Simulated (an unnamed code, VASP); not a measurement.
# In4P4: results and run times by method

The system is an interface cell of composition In4P4. A run at the HSE06 level (8 atoms, 3×4×2 k mesh) finished in 12 s in the unnamed code, on one NVIDIA H100 GPU and 2 threads of an AMD EPYC 7R13 (Zen 3).

Cell: 8 atoms, edges of 6.836, 4.149 and 7.175 Å, angles of 90°. Single points with forces, populations and analysis of states, computed with the unnamed code. Settings: a 3×4×2 k mesh; no spin polarisation. Each run used one NVIDIA H100 GPU and 2 threads of an AMD EPYC 7R13 (Zen 3).
- r²SCAN (plane waves to 500 eV with PAW): 2.7 s; gap 1.15 eV, largest force 0.025 eV/Å
- HSE06 (plane waves to 420 eV with PAW): 12 s; gap 1.49 eV, largest force 0.020 eV/Å

No cost ratio is given, since the runs differ in settings.

Another structure of this composition: 8 atoms, edges of 4.214, 4.214 and 12.019 Å, angles of 90°. Single point with forces, stress and fields on a grid, computed with VASP 6.6.1. Settings: plane waves to 520 eV with PAW (In_d, P); a 6×6×3 k mesh; no spin polarisation. PBE result: gap 0.26 eV, largest force 0.013 eV/Å.

The HSE06 run was launched with `dft run in.yaml --threads 2 --pin off --max-ram 20900MiB --runs-dir r --events-out ev --progress --plain --backend cuda --devices 0, --max-vram 18GiB`.

Each time is the wall time of a single run on a host shared with other jobs, which makes it rough. Other jobs may have used the GPU too. The unnamed code was a development build of December 2026, and later builds may differ in speed. Gaps lie between the cell's highest filled and lowest empty level on the k mesh. The results hold for the settings shown, and need not be converged.
